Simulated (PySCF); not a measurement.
# C3H8NO at 3 levels of theory: results, times and hardware

C3H8NO (SMILES C[N+](C)=CO) has 13 atoms, and is taken here with a charge of +1 and with spin multiplicity 1. A run at the PBE0-D3(BJ)/def2-TZVP level (203 basis functions) needed 8.2 s in PySCF, on 1 thread of an Arm Neoverse V1. Every run below took under a minute.

Neighbour distances: C–O 1.29 Å, C–N 1.29 to 1.46 Å, O–H 0.97 Å, C–H 1.09 to 1.10 Å. Single points, computed with PySCF 2.14.0 (with in-house routines). Settings: def2-TZVP (203 functions); density fitting. Each one ran with 1 thread of an Arm Neoverse V1.

| Method | Energy (hartree) | HOMO–LUMO gap (eV) | Wall time |
| --- | --- | --- | --- |
| BLYP-D3(BJ) | −248.88338 | 5.27 | 19 s |
| CAM-B3LYP-D3(BJ) | −248.84560 | 10.21 | 10 s |
| PBE0-D3(BJ) | −248.67624 | 7.66 | 8.2 s |

At the same numerical settings on the same kind of machine, PBE0-D3(BJ) took about 0.44 times as long as BLYP-D3(BJ). A ratio under one can come from fewer iterations or a quieter host.

Times are wall-clock times, each measured once on a host shared with other jobs, which makes it rough. Results belong to these settings; their convergence is not shown here.
